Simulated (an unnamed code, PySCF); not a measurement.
# The cost of calculations on C6H6O

C6H6O (SMILES C=Cc1ccco1) has 13 atoms, and is taken here as neutral and with spin multiplicity 3, which need not be its ground state. A run at the B3LYP-D4/def2-TZVP level (253 basis functions) finished in 8.0 min in PySCF, on 4 threads of an Intel Xeon Platinum 8259CL (Cascade Lake).

Neighbour distances: C–O 1.36 to 1.37 Å, C–C 1.33 to 1.44 Å, C–H 1.08 Å. Single point, computed with PySCF 2.14.0. Settings: def2-TZVP (253 functions); unrestricted; density fitting. B3LYP-D4 took 8.0 min on 4 threads of an Intel Xeon Platinum 8259CL (Cascade Lake). Result: energy −307.45874 hartree, dipole 1.79 D.

Another geometry was used too. Neighbour distances: C–O 1.34 to 1.35 Å, C–C 1.33 to 1.44 Å, C–H 1.07 to 1.08 Å. Single point, computed with the unnamed code. Settings: def2-SVP (128 functions); unrestricted; no search from other starts; r²SCAN-D4. Result: energy −306.92297 hartree.

The B3LYP-D4/def2-TZVP run was launched with `python input.py`.

Each time is the wall time of a single run on a host shared with other jobs, which makes it rough. Results belong to these settings; their convergence is not shown here.
